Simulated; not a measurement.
# AlBH3S: results and run times by method

AlBH3S (SMILES [BH2][Al][SH]) has 6 atoms, and is taken here as neutral and with spin multiplicity 2. A run at the CCSD(T)/def2-TZVPP level (157 basis functions) finished in 43 s, on 2 threads of an Arm Neoverse V2. Every run below took under a minute.

Neighbour distances: Al–S 2.18 Å, Al–B 2.02 Å, S–H 1.35 Å, B–H 1.20 Å. Single points, computed with an electronic-structure code. Settings: def2-TZVPP (157 functions); unrestricted. Each run used 2 threads of an Arm Neoverse V2.

| Method | Energy (hartree) | Correlation energy (hartree) | Wall time | Notes |
| --- | --- | --- | --- | --- |
| PBE-D4 | −666.91873 | – | 2.3 s |  |
| r²SCAN-D4 | −667.19666 | – | 6.0 s |  |
| B3LYP-D4 | −667.32207 | – | 3.1 s |  |
| PBE0-D4 | −666.97941 | – | 3.3 s |  |
| ωB97M-V | −667.20278 | – | 12 s |  |
| CCSD(T) | −666.27915 | −0.39846 | 43 s | 11 frozen orbitals |

No ratio to PBE-D4 is drawn for the higher levels, because of different settings or searches for a lower state.

The CCSD(T) run was launched with `dft run in.yaml --threads 2 --pin off --events-out ev --progress --plain --max-ram 4352MiB`.

Each time is the wall time of a single run on a host shared with other jobs, which makes it rough. The program was a development build of December 2026, and later builds may differ in speed. Unless noted, its times include a search for a lower state from other starts. Results belong to these settings; their convergence is not shown here.
